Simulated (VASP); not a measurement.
# AcSb3: results and run times by method

The system is a crystal of composition AcSb3. A run at the r²SCAN level (4 atoms, 8×8×8 k mesh) needed 6.3 min in VASP, with 1 MPI rank on an Intel Xeon. Every run below took under ten minutes.

Cell: 4 atoms, space group Pm-3m, edges of 4.938 Å, angles of 90°, 30.10 Å³ per atom. Single points, computed with VASP 6.6.1. Settings: an 8×8×8 k mesh; no spin polarisation.
- LDA (plane waves to 500 eV with PAW (Ac, Sb); also fields on a grid): 48 s with 1 MPI rank on an AMD EPYC (Zen 5); no gap, pressure −4.0 GPa
- PBEsol (plane waves to 500 eV with PAW (Ac, Sb); also fields on a grid): 56 s with 1 MPI rank on an AMD EPYC (Zen 5); no gap, pressure −2.8 GPa
- r²SCAN (plane waves to 800 eV with PAW (Ac, Sb)): 6.3 min with 1 MPI rank on an Intel Xeon; no gap, pressure −0.2 GPa

No ratio to LDA is drawn for r²SCAN, since the runs differ in hardware and settings. The time of r²SCAN includes a first step with PBE, which took 1.7 min.

Each step of the r²SCAN run was launched with `mpirun -np 1 vasp_std > vasp.out`.

Times are wall-clock times, each measured once on a shared host, where other jobs can slow it. The results hold for the settings shown, and need not be converged.
